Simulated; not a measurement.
# The cost of calculations on B12N11

The system is a supercell of composition B12N11. A run at the HSE06 level (23 atoms, 1×1×1 shifted k mesh) needed 17 s, on one NVIDIA H100 GPU and 4 threads of an AMD EPYC 7R13 (Zen 3). Every run below took under a minute.

Cell: 23 atoms, edges of 5.099, 5.099 and 7.649 Å, angles of 60°, 6.12 Å³ per atom. Single points with forces, populations and analysis of states, computed with an electronic-structure code. Settings: a 1×1×1 shifted k mesh; spin-polarised; symmetry off.

| Method | Basis | Gap (eV) | Largest force (eV/Å) | Net moment (μB) | Wall time | Hardware |
| --- | --- | --- | --- | --- | --- | --- |
| r²SCAN | PAW, 500 eV | 1.34 | 0.172 | 1.00 | 10 s | 4 threads, AMD EPYC 7R13 (Zen 3) |
| HSE06 | PAW, 420 eV | 1.91 | 0.103 | 1.00 | 17 s | 1 × NVIDIA H100 + 4 threads, AMD EPYC 7R13 (Zen 3) |

No ratio is drawn from the two times, since the runs differ in hardware and settings. At one k point in this cell, the results of HSE06 may be off.

The HSE06 run was launched with `dft run in.yaml --threads 4 --pin off --max-ram 61750MiB --runs-dir r --events-out ev --progress --plain --backend cuda --devices 0, --max-vram 37GiB`.

Each time is the wall time of a single run on a host shared with other jobs, which makes it rough. Other jobs may have used the GPU too. The times of the program are those of a development build of December 2026. With spin, its times can include a search for a lower state. Gaps lie between the cell's highest filled and lowest empty level on the k mesh. The 1×1×1 mesh is coarse, and a denser one would cost more. The results hold for the settings shown, and need not be converged.
